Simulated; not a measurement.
# CuPF4 at 2 levels of theory: results, times and hardware

CuPF4 (SMILES [F][Cu-][P+](F)(F)F) has 6 atoms, and is taken here as neutral and with spin multiplicity 3, which need not be its ground state. A run at the PBE0/def2-TZVPD level (251 basis functions) needed 2.7 min, on 2 threads of an Arm Neoverse V2.

Neighbour distances: Cu–P 2.10 Å, Cu–F 1.74 Å, P–F 1.58 Å. Single point, run with an electronic-structure code. Settings: def2-TZVPD (251 functions); unrestricted. PBE0 took 2.7 min on 2 threads of an Arm Neoverse V2. Result: energy −2380.70797 hartree.

Another geometry was used too. Neighbour distances: Cu–P 2.16 Å, Cu–F 1.71 Å, P–F 1.58 Å. Single point, computed with an electronic-structure code. Settings: def2-SVP (105 functions); unrestricted; no search from other starts. r²SCAN-D4 took 16 s on 2 threads of an Arm Neoverse V2. Result: energy −2380.35194 hartree.

The PBE0/def2-TZVPD run was launched with `dft run input.yaml --threads 2 --pin off --max-ram 5220MiB --events-out events.jsonl --progress --plain --runs-dir runs`.

Times are wall-clock times, each measured once on a shared host, where other jobs can slow it. The program was a development build of December 2026, and later builds may differ in speed. Unless noted, its times include a search for a lower state from other starts. Results belong to these settings; their convergence is not shown here.
